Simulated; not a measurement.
AlSnSi2H6: results and run times by method

AlSnSi2H6 has 10 atoms, and is taken here with a charge of +1 and with spin multiplicity 1. A run at the r²SCAN-D4/def2-SVP level (110 basis functions) needed 1.6 s, on 2 threads of an Intel Xeon 6975P-C (Granite Rapids). Every run below took under ten seconds.

Neighbour distances: Sn–Si 2.63 Å, Si–Si 2.27 Å, Si–H 1.47 Å, Al–H 1.54 to 1.60 Å. No bond of normal length joins AlH3, SnSi2H2 and H, which come within 2.13 Å. Single points, run with an electronic-structure code. Each run used 2 threads of an Intel Xeon 6975P-C (Granite Rapids).

Method     Basis                     Energy (hartree)  HOMO–LUMO gap (eV)  Wall time  Notes
r²SCAN-D4  def2-SVP (110 functions)  −1038.65442       1.68                1.6 s      no search from other starts; core potential
HF         STO-3G (60 functions)     −6776.61457       –                   0.83 s

No ratio is drawn from the two times, since the runs differ in settings.

The r²SCAN-D4/def2-SVP run was launched with:
    dft run input.yaml --threads 2 --pin off --max-ram 4350MiB --events-out events.jsonl --progress --plain --runs-dir runs

Times are wall-clock times, each measured once on a host shared with other jobs, which makes it rough. The program was a development build of December 2026, and later builds may differ in speed. Unless noted, its times include a search for a lower state from other starts. Results belong to these settings; their convergence is not shown here.
